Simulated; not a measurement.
# What PBE-QIDH and B3LYP cost for AlSiH2SF

AlSiH2SF (SMILES [F][Al]1[SiH2][S]1) has 6 atoms, and is taken here as neutral and with spin multiplicity 3, which need not be its ground state. A run at the B3LYP/aug-pcseg-2 level (242 basis functions) needed 28 s, on 2 threads of an Arm Neoverse V2. Every run below took under a minute.

Neighbour distances include: Si–S 2.22 Å, Al–S 2.15 Å, Al–Si 2.30 Å, Al–F 1.64 Å. Single point with forces, computed with an electronic-structure code. Settings: aug-pcseg-2 (242 functions); unrestricted. B3LYP took 28 s on 2 threads of an Arm Neoverse V2. Result: energy −1031.30536 hartree, dipole 2.57 D.

Another geometry was used too. Neighbour distances include: Si–S 1.99 Å, Al–S 1.99 Å, Al–Si 1.86 Å, Al–F 2.17 Å. The geometry need not be a minimum. Single point, computed with an electronic-structure code. Settings: def2-mTZVP (91 functions); unrestricted. PBE-QIDH (16 frozen orbitals) took 9.5 s on 2 threads of an Arm Neoverse V2. Result: energy −1030.20690 hartree.

The B3LYP/aug-pcseg-2 run was launched with `dft run in.yaml --threads 2 --pin off --events-out ev --progress --plain --max-ram 4352MiB`.

Times are wall-clock times, each measured once on a shared host, where other jobs can slow it. The program was a development build of December 2026, and later builds may differ in speed. Unless noted, its times include a search for a lower state from other starts. The results hold for the settings shown, and need not be converged.
